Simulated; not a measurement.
# Timings for Pt3Si: PBE, RPA@PBE and more

Pt3Si has 4 atoms, and is taken here as neutral and with spin multiplicity 5, which need not be its ground state. A run at the RPA@PBE/def2-TZVP level (157 basis functions) needed 16 s, on 2 threads of an Arm Neoverse V2, building on an earlier run.

Neighbour distances: Pt–Pt 2.74 Å, Pt–Si 2.25 Å. Single points, computed with an electronic-structure code. Settings: def2-TZVP (157 functions); unrestricted; no search from other starts; core potential; started from an earlier run. Each run used 2 threads of an Arm Neoverse V2.

| Method | Energy (hartree) | Correlation energy (hartree) | Wall time | Notes |
| --- | --- | --- | --- | --- |
| PBE-D4 | −647.60370 | – | 7.5 s |  |
| revPBE-D4 | −647.81839 | – | 8.0 s |  |
| r²SCAN-D4 | −647.72792 | – | 20 s |  |
| HF | −644.18406 | – | 7.5 s |  |
| HSE06-D4 | −647.42820 | – | 14 s |  |
| PBE0-D4 | −647.43372 | – | 13 s |  |
| ωB97X-V | −647.35981 | – | 2.0 min |  |
| RPA@PBE | −646.00013 | −1.92648 | 16 s | 5 frozen orbitals |

No ratio to PBE-D4 is drawn for the higher levels, because of a start from an earlier run. ⟨S²⟩ of the unrestricted determinant reaches 6.18, against 6.00 for a pure spin state.

The RPA@PBE run was launched with `dft run in.yaml --threads 2 --pin off --events-out ev --progress --plain --max-ram 4352MiB`.

Times are wall-clock times, each measured once on a host shared with other jobs, which makes it rough. The times of the program are those of a development build of December 2026. The results hold for the settings shown, and need not be converged.
